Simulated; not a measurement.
What r²SCAN and CCSD(T) cost for C2H4FO

C2H4FO (SMILES C[C+](O)F) has 8 atoms, and is taken here with a charge of +1 and with spin multiplicity 1. A run at the CCSD(T)/def2-TZVP level (148 basis functions) finished in 35 s, on 1 thread of an Arm Neoverse V2. Every run below took under a minute.

Neighbour distances include: C–F 1.26 Å, C–O 1.26 Å, C–C 1.46 Å, O–H 0.98 Å. Single points, run with an electronic-structure code. Each one ran with 1 thread of an Arm Neoverse V2.

Method   Basis                       Energy (hartree)  Correlation energy (hartree)  HOMO–LUMO gap (eV)  Wall time  Notes
PBE0     def2-TZVPD (190 functions)  −253.22468        –                             9.66                5.1 s      also forces
CCSD(T)  def2-TZVP (148 functions)   −253.03135        −0.83211                      –                   35 s       4 frozen orbitals

No ratio is drawn from the two times, since the runs differ in settings.

Another geometry was used too. Neighbour distances include: C–F 1.30 Å, C–O 1.25 Å, C–C 1.44 Å, O–H 0.98 Å. Single point, computed with an electronic-structure code. Settings: def2-SVP (76 functions); no search from other starts. r²SCAN-D4 took 1.5 s on 1 thread of an Arm Neoverse V2. Result: energy −253.06894 hartree.

The CCSD(T)/def2-TZVP run was launched with:
    dft run input.yaml --threads 1 --pin off --max-ram 2610MiB --events-out events.jsonl --progress --plain --runs-dir runs

Each time is the wall time of a single run on a host shared with other jobs, which makes it rough. The times of the program are those of a development build of December 2026. Unless noted, its times include a search for a lower state from other starts. Results belong to these settings; their convergence is not shown here.
